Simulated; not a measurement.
# Nb5N at 2 levels of theory: results, times and hardware

The system is a crystal of composition Nb5N. A run at the r²SCAN level (12 atoms, 10×10×2 k mesh) needed 82 s, on 1 thread of an Arm Neoverse V1. Every run below took under five minutes.

Cell: 12 atoms, space group P4/nmm, edges of 3.225, 3.225 and 18.106 Å, angles of 90°, 15.69 Å³ per atom. Single points with forces and stress, run with an electronic-structure code. Settings: no spin polarisation. Hardware for each run: 1 thread of an Arm Neoverse V1.
- PBE (plane waves to 420 eV with PAW; 6×6×2 mesh): 17 s; no gap, pressure −0.2 GPa, largest force 0.054 eV/Å
- r²SCAN (plane waves to 500 eV with PAW; 10×10×2 mesh): 82 s; no gap, pressure −1.4 GPa, largest force 0.248 eV/Å

No cost ratio is given, since the runs differ in settings.

The r²SCAN run was launched with `dft run input.yaml --threads 1 --pin off --max-ram 2560MiB --backend cpu --events-out ev --progress --plain --runs-dir out`.

Each time is the wall time of a single run on a host shared with other jobs, which makes it rough. The program was a development build of December 2026, and later builds may differ in speed. Results belong to these settings; their convergence is not shown here.
